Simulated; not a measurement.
# What LDA and CCSD(T) cost for AlSi2H6OCl

AlSi2H6OCl has 11 atoms, and is taken here as neutral and with spin multiplicity 1. A run at the CCSD(T)/def2-TZVPP level (283 basis functions) needed 2.4 min, on 4 threads of an AMD EPYC 7B13 (Zen 3).

Neighbour distances include: Si–Cl 2.23 Å, Al–Cl 2.44 Å, Si–Si 2.34 Å, Al–Si 2.40 Å. Single points, computed with an electronic-structure code. Each one ran with 4 threads of an AMD EPYC 7B13 (Zen 3).

| Method | Basis | Energy (hartree) | Correlation energy (hartree) | HOMO–LUMO gap (eV) | Dipole (D) | Wall time | Notes |
| --- | --- | --- | --- | --- | --- | --- | --- |
| LDA | def2-TZVPP (283 functions) | −1355.15888 | – | 3.71 | – | 1.7 s |  |
| revPBE-D4 | def2-TZVPP (283 functions) | −1360.33735 | – | 3.86 | – | 2.5 s |  |
| B97M-V | def2-TZVPP (283 functions) | −1360.25486 | – | 4.24 | – | 8.5 s |  |
| r²SCAN-D4 | def2-TZVPP (283 functions) | −1360.45106 | – | 4.26 | 1.36 | 5.0 s | also forces |
| BHLYP-D4 | def2-TZVPP (283 functions) | −1360.57370 | – | 7.53 | – | 4.6 s |  |
| HSE06-D4 | def2-TZVPP (283 functions) | −1359.98142 | – | 4.91 | – | 4.7 s |  |
| PBE0-D4 | def2-TZVPP (283 functions) | −1360.01267 | – | 5.67 | – | 4.2 s |  |
| PBE-QIDH | def2-TZVPP (283 functions) | −1359.65018 | – | – | – | 7.0 s | 21 frozen orbitals |
| MP2 | def2-QZVPP (517 functions) | −1358.65399 | −0.82339 | – | – | 25 s | 21 frozen orbitals |
| RPA@PBE | def2-TZVPP (283 functions) | −1359.04269 | −1.32889 | – | – | 5.5 s | 21 frozen orbitals |
| CCSD(T) | def2-TZVPP (283 functions) | −1358.64444 | −0.85529 | – | – | 2.4 min | 21 frozen orbitals |

With matching settings and hardware, PBE-QIDH/def2-TZVPP took about 4.1 times as long as LDA/def2-TZVPP, RPA@PBE/def2-TZVPP about 3.2 times and CCSD(T)/def2-TZVPP about 85 times. No ratio to LDA/def2-TZVPP is drawn for r²SCAN-D4/def2-TZVPP or MP2/def2-QZVPP, since the runs differ in settings.

The CCSD(T)/def2-TZVPP run was launched with `dft run in.yaml --threads 4 --pin off --events-out ev --progress --plain --max-ram 10444MiB`.

Each time is the wall time of a single run on a host shared with other jobs, which makes it rough. The program was a development build of December 2026, and later builds may differ in speed. Unless noted, its times include a search for a lower state from other starts. Results belong to these settings; their convergence is not shown here.
